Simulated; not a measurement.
# CH3AlBrFSi at 2 levels of theory: results, times and hardware

CH3AlBrFSi (SMILES [F][AlH][CH]=[SiH]Br) has 8 atoms, and is taken here as neutral and with spin multiplicity 1. A run at the r²SCAN-D4/def2-SVP level (111 basis functions) finished in 1.2 s, on 2 threads of an Intel Xeon 6975P-C (Granite Rapids). Every run below took under ten seconds.

Neighbour distances include: Si–Br 2.23 Å, Al–F 1.65 Å, Si–C 1.76 Å, Al–C 1.96 Å. Single points, run with an electronic-structure code. Each run used 2 threads of an Intel Xeon 6975P-C (Granite Rapids).

| Method | Basis | Energy (hartree) | HOMO–LUMO gap (eV) | Wall time | Notes |
| --- | --- | --- | --- | --- | --- |
| r²SCAN-D4 | def2-SVP (111 functions) | −3245.19003 | 3.54 | 1.2 s | no search from other starts |
| HF | STO-3G (49 functions) | −3206.46945 | – | 0.20 s |  |

No cost ratio is given, since the runs differ in settings.

The r²SCAN-D4/def2-SVP run was launched with `dft run input.yaml --threads 2 --pin off --max-ram 4350MiB --events-out events.jsonl --progress --plain --runs-dir runs`.

Each time is the wall time of a single run on a shared host, where other jobs can slow it. The times of the program are those of a development build of December 2026. Unless noted, its times include a search for a lower state from other starts. The results hold for the settings shown, and need not be converged.
